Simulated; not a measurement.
# The cost of calculations on C5H5FOSe

C5H5FOSe (SMILES C[Se]c1ccc(F)o1) has 13 atoms, and is taken here as neutral and with spin multiplicity 1. A run at the CCSD(T)/def2-SVP level (155 basis functions) took 62 s, on 4 threads of an Arm Neoverse V1. Every run below took under five minutes.

Neighbour distances include: C–Se 1.88 to 1.97 Å, C–F 1.32 Å, C–O 1.34 to 1.39 Å, C–C 1.37 to 1.44 Å. Single points, run with an electronic-structure code. Hardware for each run: 4 threads of an Arm Neoverse V1.
- MP2 (def2-TZVPP, 335 functions; 16 frozen orbitals): 13 s; energy −2768.04198 hartree, correlation energy −1.55397 hartree
- CCSD(T) (def2-SVP, 155 functions; 16 frozen orbitals): 62 s; energy −2767.10153 hartree, correlation energy −1.34175 hartree

No cost ratio is given, since the runs differ in settings.

Another geometry was used too. Neighbour distances include: C–Se 1.88 to 1.95 Å, C–F 1.33 Å, C–O 1.34 to 1.35 Å, C–C 1.35 to 1.42 Å. Single point, run with an electronic-structure code. Settings: def2-SVP (155 functions); no search from other starts. r²SCAN-D4 took 2.5 s on 4 threads of an Arm Neoverse V1. Result: energy −2769.35377 hartree.

The CCSD(T)/def2-SVP run was launched with `dft run input.yaml --threads 4 --pin off --max-ram 7830MiB --events-out events.jsonl --progress --plain --runs-dir runs`.

Each time is the wall time of a single run on a shared host, where other jobs can slow it. The program was a development build of December 2026, and later builds may differ in speed. Unless noted, its times include a search for a lower state from other starts. The results hold for the settings shown, and need not be converged.
